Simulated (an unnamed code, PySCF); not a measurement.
# C5H6BCl2F at 3 levels of theory: results, times and hardware

C5H6BCl2F (SMILES FC1C2CC(B(Cl)Cl)C12) has 15 atoms, and is taken here as neutral and with spin multiplicity 1.

Neighbour distances include: B–Cl 1.71 to 1.72 Å, C–F 1.37 Å, C–C 1.49 to 1.55 Å, B–C 1.59 Å. Single points, run with the unnamed code. Hardware for each run: 4 threads of an Intel Xeon Platinum 8488C (Sapphire Rapids).

| Method | Basis | Energy (hartree) | Wall time | Notes |
| --- | --- | --- | --- | --- |
| r²SCAN-D4 | def2-SVP (164 functions) | −1238.51202 | 1.8 s | no search from other starts |
| HF | STO-3G (59 functions) | −1222.13372 | 0.28 s |  |

No ratio is drawn from the two times, since the runs differ in settings.

Neighbour distances include: B–Cl 1.71 to 1.72 Å, C–F 1.37 Å, C–C 1.49 to 1.55 Å, B–C 1.59 Å. TDDFT calculation with polarisability, run with PySCF 2.14.0 (with in-house routines). Settings: def2-SVPD (245 functions); density fitting; PBE0 (6 singlets and 2 triplets). Result: lowest singlet excitation 5.52 eV, HOMO–LUMO gap 6.91 eV.

The r²SCAN-D4/def2-SVP run was launched with `dft run input.yaml --threads 4 --pin off --max-ram 7830MiB --events-out events.jsonl --progress --plain --runs-dir runs`.

Each time is the wall time of a single run on a shared host, where other jobs can slow it. The times of the unnamed code are those of a development build of December 2026. Unless noted, its times include a search for a lower state from other starts. Results belong to these settings; their convergence is not shown here.
